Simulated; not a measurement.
What PBE and CCSD(T) cost for C2H6O

C2H6O (SMILES C.C=O) has 9 atoms, and is taken here as neutral and with spin multiplicity 1. A run at the CCSD(T)/def2-TZVPPD level (216 basis functions) needed 48 s, on 2 threads of an AMD EPYC 9R14 (Zen 4).

Neighbour distances: C–O 1.20 Å, C–H 1.09 to 1.11 Å. No bond of normal length joins CH4 and CH2O, which come within 3.02 Å. Single points, computed with an electronic-structure code. Hardware for each run: 2 threads of an AMD EPYC 9R14 (Zen 4).

Method     Basis                        Energy (hartree)  Correlation energy (hartree)  HOMO–LUMO gap (eV)  Wall time  Notes
PBE-D4     def2-TZVPPD (216 functions)  −154.88845        –                             –                   1.3 s
revPBE-D4  def2-TZVPPD (216 functions)  −155.04917        –                             –                   1.4 s
B97M-V     def2-TZVPPD (216 functions)  −155.05852        –                             –                   4.7 s
r²SCAN-D4  def2-TZVPPD (216 functions)  −154.98976        –                             –                   2.2 s
HF         STO-3G (21 functions)        −152.07953        –                             –                   0.10 s
HSE06-D4   def2-TZVPPD (216 functions)  −154.88957        –                             –                   1.9 s
PBE0-D4    def2-TZVPPD (216 functions)  −154.89841        –                             6.51                2.0 s
ωB97M-V    def2-TZVPPD (216 functions)  −155.00369        –                             –                   5.5 s
B2PLYP     def2-TZVPPD (216 functions)  −154.95768        –                             –                   3.6 s      3 frozen orbitals
MP2        def2-QZVPPD (390 functions)  −154.77329        −0.63387                      –                   14 s       3 frozen orbitals
CCSD(T)    def2-TZVPPD (216 functions)  −154.78083        −0.64854                      –                   48 s       3 frozen orbitals

At the same numerical settings on the same kind of machine, ωB97M-V/def2-TZVPPD took about 4.2 times as long as PBE-D4/def2-TZVPPD, B2PLYP/def2-TZVPPD about 2.7 times and CCSD(T)/def2-TZVPPD about 37 times. No ratio to PBE-D4/def2-TZVPPD is drawn for MP2/def2-QZVPPD, since the runs differ in settings.

Another geometry was used too. Neighbour distances: C–O 1.20 Å, C–H 1.10 to 1.12 Å. No bond of normal length joins CH2O and CH4, which come within 2.84 Å. Single point, computed with an electronic-structure code. Settings: aug-cc-pVTZ (276 functions). RPA@PBE0 (3 frozen orbitals) took 14 s on 2 threads of an Arm Neoverse V1. Result: energy −155.03012 hartree, correlation energy −0.92058 hartree.

The CCSD(T)/def2-TZVPPD run was launched with:
    dft run in.yaml --threads 2 --pin off --events-out ev --progress --plain --max-ram 5222MiB

Times are wall-clock times, each measured once on a shared host, where other jobs can slow it. The program was a development build of December 2026, and later builds may differ in speed. Unless noted, its times include a search for a lower state from other starts. The results hold for the settings shown, and need not be converged.
